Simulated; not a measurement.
# Timings for C5H9F3: r²SCAN, CCSD(T) and more

C5H9F3 (SMILES CC(F)CC(C)(F)F) has 17 atoms, and is taken here as neutral and with spin multiplicity 1. A run at the CCSD(T)/def2-SVP level (157 basis functions) finished in 72 s, on 4 threads of an Arm Neoverse V1. Every run below took under five minutes.

Neighbour distances: C–F 1.38 to 1.41 Å, C–C 1.51 to 1.53 Å, C–H 1.10 to 1.11 Å. Single points, run with an electronic-structure code. Each one ran with 4 threads of an Arm Neoverse V1.

| Method | Basis | Energy (hartree) | Correlation energy (hartree) | Wall time | Notes |
| --- | --- | --- | --- | --- | --- |
| MP2 | def2-TZVPP (374 functions) | −494.72096 | −1.60333 | 12 s | 8 frozen orbitals |
| CCSD(T) | def2-SVP (157 functions) | −493.88588 | −1.35502 | 72 s | 8 frozen orbitals |

No ratio is drawn from the two times, since the runs differ in settings.

Another geometry was used too. Neighbour distances: C–F 1.37 to 1.39 Å, C–C 1.51 to 1.53 Å, C–H 1.09 to 1.10 Å. Single point, computed with an electronic-structure code. Settings: def2-SVP (157 functions); no search from other starts. r²SCAN-D4 took 2.3 s on 4 threads of an Arm Neoverse V1. Result: energy −494.87712 hartree.

The CCSD(T)/def2-SVP run was launched with `dft run input.yaml --threads 4 --pin off --max-ram 7830MiB --events-out events.jsonl --progress --plain --runs-dir runs`.

Times are wall-clock times, each measured once on a host shared with other jobs, which makes it rough. The times of the program are those of a development build of December 2026. Unless noted, its times include a search for a lower state from other starts. Results belong to these settings; their convergence is not shown here.
